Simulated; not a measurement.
# What r²SCAN and PBE0 cost for BeBHS

BeBHS (SMILES [BeH][B]=S) has 4 atoms, and is taken here as neutral and with spin multiplicity 3, which need not be its ground state. A run at the PBE0/def2-TZVPD level (114 basis functions) took 42 s, on 1 thread of an Intel Xeon at 2.5 GHz (Skylake/Cascade Lake). Every run below took under a minute.

Neighbour distances: B–S 1.62 Å, Be–B 1.83 Å, Be–H 1.32 Å. Single point, computed with an electronic-structure code. Settings: def2-TZVPD (114 functions); unrestricted. PBE0 took 42 s on 1 thread of an Intel Xeon at 2.5 GHz (Skylake/Cascade Lake). Result: energy −438.05789 hartree.

Another geometry was used too. Neighbour distances: B–S 1.61 Å, Be–B 1.80 Å, Be–H 1.29 Å. Single point, computed with an electronic-structure code. Settings: def2-SVP (46 functions); unrestricted; no search from other starts. r²SCAN-D4 took 13 s on 1 thread of an Intel Xeon at 2.5 GHz (Skylake/Cascade Lake). Result: energy −438.02245 hartree.

The PBE0/def2-TZVPD run was launched with `dft run input.yaml --threads 1 --pin off --max-ram 2610MiB --events-out events.jsonl --progress --plain --runs-dir runs`.

Each time is the wall time of a single run on a shared host, where other jobs can slow it. The program was a development build of December 2026, and later builds may differ in speed. Unless noted, its times include a search for a lower state from other starts. The results hold for the settings shown, and need not be converged.
